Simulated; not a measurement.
# C15H15Br3MoN3 at 6 levels of theory: results, times and hardware

C15H15Br3MoN3 has 37 atoms, and is taken here with a charge of +1 and with spin multiplicity 3, which need not be its ground state. A run at the B3LYP-D4/def2-TZVP level (832 basis functions) needed 27 s, on one NVIDIA H100 GPU and 2 threads of an AMD EPYC 7R13 (Zen 3), building on an earlier run. Every run below took under a minute.

Neighbour distances include: Mo–Br 2.54 to 2.58 Å, Mo–N 2.20 to 2.22 Å, C–N 1.35 Å, C–C 1.39 to 1.40 Å. Single points, computed with an electronic-structure code. Settings: def2-TZVP (832 functions); unrestricted; no search from other starts; density fitting; core potential. Hardware for each run: one NVIDIA H100 GPU and 2 threads of an AMD EPYC 7R13 (Zen 3).

| Method | Energy (hartree) | Wall time | Notes |
| --- | --- | --- | --- |
| LDA | −8518.41359 | 24 s | started from an earlier run |
| PBE-D4 | −8533.82539 | 27 s | started from an earlier run |
| r²SCAN-D4 | −8535.43312 | 27 s | started from an earlier run |
| B3LYP-D4 | −8536.03357 | 27 s | started from an earlier run |
| PBE0-D4 | −8534.08849 | 30 s |  |
| r²SCAN0-D4 | −8535.27429 | 44 s | started from an earlier run |

No ratio to PBE-D4 is drawn for the higher levels, because of different settings or a start from an earlier run.

The B3LYP-D4 run was launched with `dft run in.yaml --threads 2 --pin off --events-out ev --progress --plain --max-ram 32768MiB --backend cuda --devices 0, --max-vram 18GiB`.

Each time is the wall time of a single run on a shared host, where other jobs can slow it. Other jobs may have used the GPU too. The program was a development build of December 2026, and later builds may differ in speed. Results belong to these settings; their convergence is not shown here.
